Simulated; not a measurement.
# What r²SCAN and CCSD(T) cost for C4H7NOSi2

C4H7NOSi2 (SMILES N#CC1=C[SiH2]CO[SiH2]1) has 15 atoms, and is taken here as neutral and with spin multiplicity 1. A run at the CCSD(T)/def2-SVP level (155 basis functions) needed 37 s, on 4 threads of an Arm Neoverse V1. Every run below took under a minute.

Neighbour distances include: Si–O 1.67 Å, Si–C 1.89 to 1.90 Å, C–O 1.43 Å, C–N 1.16 Å. Single points, computed with an electronic-structure code. Each run used 4 threads of an Arm Neoverse V1.
- MP2 (def2-TZVPP, 368 functions; 16 frozen orbitals): 13 s; energy −864.15276 hartree, correlation energy −1.28351 hartree
- CCSD(T) (def2-SVP, 155 functions; 16 frozen orbitals): 37 s; energy −863.47413 hartree, correlation energy −1.14470 hartree

No cost ratio is given, since the runs differ in settings.

Another geometry was used too. Neighbour distances include: Si–O 1.61 Å, Si–C 1.88 to 1.92 Å, C–O 1.41 Å, C–N 1.15 Å. Single point, run with an electronic-structure code. Settings: def2-SVP (155 functions); no search from other starts. r²SCAN-D4 took 2.3 s on 4 threads of an Arm Neoverse V1. Result: energy −864.97371 hartree.

The CCSD(T)/def2-SVP run was launched with `dft run input.yaml --threads 4 --pin off --max-ram 7830MiB --events-out events.jsonl --progress --plain --runs-dir runs`.

Each time is the wall time of a single run on a shared host, where other jobs can slow it. The program was a development build of December 2026, and later builds may differ in speed. Unless noted, its times include a search for a lower state from other starts. The results hold for the settings shown, and need not be converged.
